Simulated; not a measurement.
What PBE0 and CCSD(T) cost for CH3BFSn

CH3BFSn has 7 atoms, and is taken here as neutral and with spin multiplicity 2. A run at the CCSD(T)/def2-SVP level (83 basis functions) finished in 26 s, on 2 threads of an Arm Neoverse V2. Every run below took under a minute.

Neighbour distances include: Sn–C 2.26 Å, B–F 1.34 Å, B–C 1.53 Å, C–H 1.10 Å. Single points, computed with an electronic-structure code. Settings: unrestricted; core potential. Each one ran with 2 threads of an Arm Neoverse V2.

Method   Basis                       Energy (hartree)  Correlation energy (hartree)  Dipole (D)  Wall time  Notes
PBE0     def2-TZVPD (197 functions)  −378.82795        –                             2.43        30 s       also forces
MP2      def2-TZVPP (185 functions)  −378.01055        −0.80675                      –           21 s       7 frozen orbitals
CCSD(T)  def2-SVP (83 functions)     −377.53220        −0.53166                      –           26 s       7 frozen orbitals

No ratio to PBE0/def2-TZVPD is drawn for MP2/def2-TZVPP or CCSD(T)/def2-SVP, since the runs differ in settings.

The CCSD(T)/def2-SVP run was launched with:
    dft run input.yaml --threads 2 --pin off --max-ram 4350MiB --events-out events.jsonl --progress --plain --runs-dir runs

Each time is the wall time of a single run on a host shared with other jobs, which makes it rough. The program was a development build of December 2026, and later builds may differ in speed. Unless noted, its times include a search for a lower state from other starts. The results hold for the settings shown, and need not be converged.
